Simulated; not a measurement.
NiB6: results and run times by method

NiB6 has 7 atoms, and is taken here as neutral and with spin multiplicity 5, which need not be its ground state. A run at the PBE0-D4/def2-TZVP level (231 basis functions) needed 39 s, on 4 threads of an Arm Neoverse N1, building on an earlier run. Every run below took under a minute.

Neighbour distances: Ni–B 2.03 to 2.22 Å, B–B 1.57 to 1.77 Å. Single points, run with an electronic-structure code. Settings: unrestricted; no search from other starts. Each run used 4 threads of an Arm Neoverse N1.

Method     Basis                      Energy (hartree)  Wall time  Notes
PBE-D4     def2-TZVP (231 functions)  −1656.76598       11 s       started from an earlier run
B97M-V     def2-TZVP (231 functions)  −1656.97698       44 s       started from an earlier run
r²SCAN-D4  def2-TZVP (231 functions)  −1657.11714       24 s       started from an earlier run
HF         STO-3G (48 functions)      −1636.05414       1.7 s
BHLYP-D4   def2-TZVP (231 functions)  −1657.01329       49 s       started from an earlier run
PBE0-D4    def2-TZVP (231 functions)  −1656.75026       39 s       started from an earlier run

No ratio to PBE-D4/def2-TZVP is drawn for the higher levels, because of a start from an earlier run. ⟨S²⟩ of the unrestricted determinant reaches 7.29, against 6.00 for a pure spin state.

The PBE0-D4/def2-TZVP run was launched with:
    dft run in.yaml --threads 4 --pin off --events-out ev --progress --plain --max-ram 8704MiB

Each time is the wall time of a single run on a shared host, where other jobs can slow it. The times of the program are those of a development build of December 2026. Results belong to these settings; their convergence is not shown here.
